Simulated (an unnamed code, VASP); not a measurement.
# ZrSnI6 at 2 levels of theory: results, times and hardware

The system is a crystal of composition ZrSnI6. A relaxation of cell and atoms at the r²SCAN+rVV10 level (8 atoms, 6×6×2 k mesh) finished in 2.0 min in the unnamed code, on 4 threads of an Arm Neoverse V1.

Starting cell: 8 atoms, space group P4/mmm, edges of 5.021, 5.021 and 10.095 Å, angles of 90°, 31.81 Å³ per atom. Relaxation of cell and atoms, run with the unnamed code. Settings: plane waves to 500 eV with PAW; a 6×6×2 k mesh; no spin polarisation. r²SCAN+rVV10 took 2.0 min on 4 threads of an Arm Neoverse V1. Result: relaxed volume 33.78 Å³/atom, no gap.

The cell is the same as at the start above. Single point with forces and stress, run with VASP 6.6.1. Settings: plane waves to 520 eV with PAW (I, Sn_d, Zr_sv); a 4×4×2 k mesh; no spin polarisation; PBEsol. Result: no gap, pressure 0.0 GPa.

The r²SCAN+rVV10 run was launched with `dft run input.yaml --threads 4 --pin off --max-ram 4608MiB --backend cpu --events-out ev --progress --plain --runs-dir out`.

Times are wall-clock times, each measured once on a shared host, where other jobs can slow it. The times of the unnamed code are those of a development build of December 2026. Results belong to these settings; their convergence is not shown here.
